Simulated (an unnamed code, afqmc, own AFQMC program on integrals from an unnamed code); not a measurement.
# Timings for NHBr: PBE, CCSDTQ and more

NHBr has 3 atoms, and is taken here as neutral and with spin multiplicity 4, which need not be its ground state. A run at the CCSDTQ/cc-pVDZ level (46 basis functions) finished in 65 s in the unnamed code, on one NVIDIA H100 GPU and 2 threads of an AMD EPYC 7R13 (Zen 3).

Neighbour distances: Br–H 1.52 Å. No bond of normal length joins HBr and N, which come within 1.64 Å. The geometry need not be a minimum. Single points, computed with the unnamed code.

| Method | Basis | Energy (hartree) | Correlation energy (hartree) | Wall time | Hardware | Notes |
| --- | --- | --- | --- | --- | --- | --- |
| PBE | cc-pVTZ (87 functions) | −2628.94486 | – | 2.4 s | 1 thread, AMD EPYC 7R13 (Zen 3) | unrestricted |
| r²SCAN | cc-pVTZ (87 functions) | −2629.36305 | – | 2.6 s | 1 thread, AMD EPYC 7R13 (Zen 3) | unrestricted |
| HF | cc-pVTZ (87 functions) | −2627.42982 | – | 0.82 s | 1 thread, AMD EPYC 7R13 (Zen 3) | unrestricted |
| B3LYP | cc-pVTZ (87 functions) | −2629.43344 | – | 1.5 s | 1 thread, AMD EPYC 7R13 (Zen 3) | unrestricted |
| PBE0 | cc-pVTZ (87 functions) | −2629.04205 | – | 1.5 s | 1 thread, AMD EPYC 7R13 (Zen 3) | unrestricted |
| ωB97M-V | cc-pVTZ (87 functions) | −2629.23779 | – | 5.5 s | 1 thread, AMD EPYC 7R13 (Zen 3) | unrestricted |
| B2PLYP | cc-pVTZ (87 functions) | −2628.94492 | – | 2.2 s | 1 thread, AMD EPYC 7R13 (Zen 3) | 15 frozen orbitals; unrestricted |
| RPA@PBE | cc-pVTZ (87 functions) | −2627.91187 | −0.51276 | 3.5 s | 1 thread, AMD EPYC 7R13 (Zen 3) | 15 frozen orbitals; unrestricted |
| MRCISD+Q(5,5) | cc-pVTZ (87 functions) | −2627.74776 | – | 2.3 s | 1 × NVIDIA H100 + 2 threads, AMD EPYC 7R13 (Zen 3) | frozen core; restricted open-shell |
| CCSD(T) | cc-pVTZ (87 functions) | −2627.75158 | −0.32173 | 4.2 s | 1 thread, AMD EPYC 7R13 (Zen 3) | 15 frozen orbitals; unrestricted |
| CCSDT(Q) | cc-pVTZ (87 functions) | −2627.75290 | −0.32305 | 7.5 s | 1 × NVIDIA H100 + 2 threads, AMD EPYC 7R13 (Zen 3) | 15 frozen orbitals; unrestricted |
| CCSDTQ | cc-pVDZ (46 functions) | −2627.58061 | −0.24246 | 65 s | 1 × NVIDIA H100 + 2 threads, AMD EPYC 7R13 (Zen 3) | 15 frozen orbitals; restricted open-shell |

No ratio to PBE/cc-pVTZ is drawn for the higher levels, because of different hardware or settings or searches for a lower state. CCSDT(Q)/cc-pVTZ lies 1.32 millihartree below CCSD(T)/cc-pVTZ.

Another geometry was used too. Neighbour distances: Br–H 1.62 Å. No bond of normal length joins HBr and N, which come within 1.54 Å. The geometry need not be a minimum. Single point, computed with afqmc (an in-house AFQMC program). Settings: cc-pVTZ (87 functions); unrestricted; 13 correlated electrons; integrals made beforehand. AFQMC/HF (phaseless, with the HF trial state; statistical error 1.02 millihartree) result: energy −2627.74552 hartree.

The CCSDTQ/cc-pVDZ run was launched with `dft run in.yaml --threads 2 --pin off --events-out ev --progress --plain --max-ram 16896MiB --backend cuda --devices 0, --max-vram 18GiB`.

Times are wall-clock times, each measured once on a host shared with other jobs, which makes it rough. Other jobs may have used the GPU too. The unnamed code was a development build of December 2026, and later builds may differ in speed. Unless noted, its times include a search for a lower state from other starts. Results belong to these settings; their convergence is not shown here.
